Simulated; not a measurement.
# How long does CCSD(T) take for CH3AlOTe?

CH3AlOTe (SMILES C1[O][AlH][Te]1) has 7 atoms, and is taken here as neutral and with spin multiplicity 1. A run at the CCSD(T)/def2-SVP level (87 basis functions) needed 9.3 s, on 1 thread of an Arm Neoverse V1.

Neighbour distances include: Al–Te 2.50 Å, C–Te 2.31 Å, Al–O 1.74 Å, C–O 1.39 Å. Single points, run with an electronic-structure code. Settings: core potential. Hardware for each run: 1 thread of an Arm Neoverse V1.
- MP2 (def2-TZVPP, 196 functions; 11 frozen orbitals): 8.4 s; energy −624.44296 hartree, correlation energy −0.94185 hartree
- CCSD(T) (def2-SVP, 87 functions; 11 frozen orbitals): 9.3 s; energy −623.81078 hartree, correlation energy −0.54606 hartree

No ratio is drawn from the two times, since the runs differ in settings.

The CCSD(T)/def2-SVP run was launched with `dft run input.yaml --threads 1 --pin off --max-ram 2610MiB --events-out events.jsonl --progress --plain --runs-dir runs`.

Times are wall-clock times, each measured once on a host shared with other jobs, which makes it rough. The program was a development build of December 2026, and later builds may differ in speed. Unless noted, its times include a search for a lower state from other starts. Results belong to these settings; their convergence is not shown here.
